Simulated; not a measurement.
# Si2H4O2F2: results and run times by method

Si2H4O2F2 (SMILES O[SiH](F)O[SiH2]F) has 10 atoms, and is taken here as neutral and with spin multiplicity 1. A run at the CCSD(T)/def2-TZVPP level (264 basis functions) finished in 3.3 min, on 4 threads of an AMD EPYC 7B13 (Zen 3). Every run below took under five minutes.

Neighbour distances: Si–F 1.59 Å, Si–O 1.62 Å, Si–H 1.47 to 1.48 Å, O–H 0.96 Å. Single points, computed with an electronic-structure code. Hardware for each run: 4 threads of an AMD EPYC 7B13 (Zen 3).

| Method | Basis | Energy (hartree) | Correlation energy (hartree) | HOMO–LUMO gap (eV) | Dipole (D) | Wall time | Notes |
| --- | --- | --- | --- | --- | --- | --- | --- |
| BLYP-D4 | def2-TZVPP (264 functions) | −931.96965 | – | 7.34 | – | 1.7 s |  |
| revPBE-D4 | def2-TZVPP (264 functions) | −931.75981 | – | 7.42 | – | 1.8 s |  |
| B97M-V | def2-TZVPP (264 functions) | −931.73334 | – | 8.03 | – | 6.5 s |  |
| r²SCAN-D4 | def2-TZVPP (264 functions) | −931.79807 | – | 8.29 | 2.13 | 4.0 s | also forces |
| HSE06-D4 | def2-TZVPP (264 functions) | −931.37798 | – | 8.97 | – | 3.2 s |  |
| PBE0-D4 | def2-TZVPP (264 functions) | −931.40615 | – | 9.75 | – | 2.9 s |  |
| r²SCANh-D4 | def2-TZVPP (264 functions) | −931.77588 | – | 9.12 | – | 4.5 s |  |
| B2PLYP | def2-TZVPP (264 functions) | −931.56991 | – | – | – | 4.8 s | 14 frozen orbitals |
| MP2 | def2-QZVPP (488 functions) | −930.64804 | −1.31022 | – | – | 18 s | 14 frozen orbitals |
| RPA@PBE | def2-TZVPP (264 functions) | −931.08805 | −1.87006 | – | – | 4.6 s | 14 frozen orbitals |
| CCSD(T) | def2-TZVPP (264 functions) | −930.56576 | −1.26508 | – | – | 3.3 min | 14 frozen orbitals |

At the same numerical settings on the same kind of machine, B2PLYP/def2-TZVPP took about 2.8 times as long as BLYP-D4/def2-TZVPP, RPA@PBE/def2-TZVPP about 2.7 times and CCSD(T)/def2-TZVPP about 110 times. No ratio to BLYP-D4/def2-TZVPP is drawn for r²SCAN-D4/def2-TZVPP or MP2/def2-QZVPP, since the runs differ in settings.

The CCSD(T)/def2-TZVPP run was launched with `dft run in.yaml --threads 4 --pin off --events-out ev --progress --plain --max-ram 10444MiB`.

Each time is the wall time of a single run on a shared host, where other jobs can slow it. The times of the program are those of a development build of December 2026. Unless noted, its times include a search for a lower state from other starts. The results hold for the settings shown, and need not be converged.
